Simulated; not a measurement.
# BGeH4F at 6 levels of theory: results, times and hardware

BGeH4F has 7 atoms, and is taken here as neutral and with spin multiplicity 1. A run at the CCSD(T)/def2-TZVPP level (166 basis functions) needed 35 s, on 2 threads of an Arm Neoverse V2. Every run below took under a minute.

Neighbour distances include: Ge–F 2.05 Å, B–Ge 2.07 Å, B–F 1.51 Å, Ge–H 1.55 Å. Single points, computed with an electronic-structure code. Settings: def2-TZVPP (166 functions). Hardware for each run: 2 threads of an Arm Neoverse V2.

| Method | Energy (hartree) | Correlation energy (hartree) | HOMO–LUMO gap (eV) | Wall time | Notes |
| --- | --- | --- | --- | --- | --- |
| PBE-D4 | −2203.68369 | – | – | 1.4 s |  |
| r²SCAN-D4 | −2204.06994 | – | – | 2.8 s |  |
| B3LYP-D4 | −2204.20322 | – | – | 1.8 s |  |
| PBE0-D4 | −2203.74286 | – | 5.48 | 1.8 s |  |
| ωB97M-V | −2203.97252 | – | – | 6.5 s |  |
| CCSD(T) | −2202.51764 | −0.67061 | – | 35 s | 11 frozen orbitals |

With matching settings and hardware, r²SCAN-D4 took about 2.0 times as long as PBE-D4, ωB97M-V about 4.7 times and CCSD(T) about 25 times.

The CCSD(T) run was launched with `dft run in.yaml --threads 2 --pin off --events-out ev --progress --plain --max-ram 4352MiB`.

Times are wall-clock times, each measured once on a host shared with other jobs, which makes it rough. The program was a development build of December 2026, and later builds may differ in speed. Unless noted, its times include a search for a lower state from other starts. The results hold for the settings shown, and need not be converged.
